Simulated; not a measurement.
# The cost of calculations on Ga47N47S

The system is a supercell of composition Ga47N47S with a charge of −1 per cell. A run at the HSE06 level (95 atoms, 1×1×1 shifted k mesh) needed 3.2 min, on one NVIDIA H100 GPU and 4 threads of an AMD EPYC 7R13 (Zen 3), building on an earlier run.

Cell: 95 atoms, edges of 11.150, 11.150 and 10.487 Å, angles of 90°, 90° and 120°, 11.88 Å³ per atom. Single points with forces, run with an electronic-structure code. Settings: a 1×1×1 shifted k mesh; spin-polarised; total moment held. Hardware for each run: one NVIDIA H100 GPU and 4 threads of an AMD EPYC 7R13 (Zen 3).

| Method | Basis | Gap (eV) | Largest force (eV/Å) | Net moment (μB) | Wall time | Notes |
| --- | --- | --- | --- | --- | --- | --- |
| PBE | PAW (an earlier set), 420 eV | 0.01 | 0.033 | 1.00 | 3.7 s | started from an earlier run |
| r²SCAN | PAW (an earlier set), 500 eV | 0.02 | 0.363 | 1.00 | 8.5 s |  |
| HSE06 | PAW (an earlier set), 420 eV | 0.62 | 1.423 | 1.00 | 3.2 min | started from an earlier run; also populations, field gradients and analysis of states |

No ratio to PBE is drawn for r²SCAN or HSE06, since the runs differ in settings. From PBE to HSE06 the gap goes from 0.01 to 0.62 eV.

Times are wall-clock times, each measured once on a host shared with other jobs, which makes it rough. Other jobs may have used the GPU too. The times of the program are those of a development build of December 2026. With spin, its times can include a search for a lower state. Gaps lie between the cell's highest filled and lowest empty level on the k mesh. Results belong to these settings; their convergence is not shown here.
